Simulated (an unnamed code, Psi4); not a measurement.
Timings for C6H5N3: PBE, CCSD(T) and more

C6H5N3 has 14 atoms, and is taken here with a charge of +1 and with spin multiplicity 2. A run at the CCSD(T)/def2-SVP level (151 basis functions) needed 1.9 min in the unnamed code, on 8 threads of an Arm Neoverse V2.

Neighbour distances include: N–N 1.26 to 1.42 Å, C–N 1.33 to 1.40 Å, C–C 1.38 to 1.44 Å, N–H 1.02 Å. Single points, computed with the unnamed code. Settings: def2-SVP (151 functions); unrestricted. Hardware for each run: 8 threads of an Arm Neoverse V2.

Method   Energy (hartree)  Correlation energy (hartree)  Wall time  Notes
PBE      −394.80134        –                             5.7 s
SVWN5    −391.86404        –                             2.6 s
r²SCAN   −395.03936        –                             7.8 s
HF       −392.84264        –                             7.2 s
B3LYP    −395.25768        –                             3.3 s
PBE0-D4  −394.82018        –                             3.9 s
ωB97M-V  −395.11738        –                             12 s
B2PLYP   −394.85091        –                             5.7 s      9 frozen orbitals
MP2      −394.00126        −1.15862                      8.7 s      9 frozen orbitals
RPA@PBE  −394.64778        −1.89328                      13 s       9 frozen orbitals
CCSD(T)  −394.15132        −1.30867                      1.9 min    9 frozen orbitals

No ratio to PBE is drawn for the higher levels, because of different settings or searches for a lower state. ⟨S²⟩ of the unrestricted determinant reaches 1.42, against 0.75 for a pure spin state. MP2 gives 89 % of the correlation energy of CCSD(T). The T1 diagnostic reaches 0.053, so coupled cluster is less dependable here than usual.

Another geometry was used too. Neighbour distances include: N–N 1.28 to 1.34 Å, C–N 1.35 to 1.37 Å, C–C 1.38 to 1.41 Å, N–H 1.00 Å. Single points, run with Psi4 1.11. Settings: def2-SVP (151 functions); unrestricted.

Method  Energy (hartree)  Correlation energy (hartree)  Notes
PBE     −394.79354        –                             density fitting
r²SCAN  −395.03363        –                             density fitting
HF      −392.76215        –                             density fitting; also forces
HSE06   −394.83686        –                             density fitting; also forces
B2PLYP  −394.81721        –                             9 frozen orbitals; density fitting; density fitting for correlation
MP2     −394.01908        −1.25693                      9 frozen orbitals; fitted SCF
MP3     −394.03034        −1.26819                      9 frozen orbitals; density fitting; density fitting for correlation

No ratio to PBE is drawn for the higher levels, since the runs differ in hardware or settings. ⟨S²⟩ of the unrestricted determinant reaches 0.92, against 0.75 for a pure spin state.

The CCSD(T) run was launched with:
    dft run input.yaml --threads 8 --pin off --max-ram 17400MiB --events-out events.jsonl --progress --plain --runs-dir runs

Times are wall-clock times, each measured once on a host shared with other jobs, which makes it rough. The unnamed code was a development build of December 2026, and later builds may differ in speed. Unless noted, its times include a search for a lower state from other starts. Results belong to these settings; their convergence is not shown here.
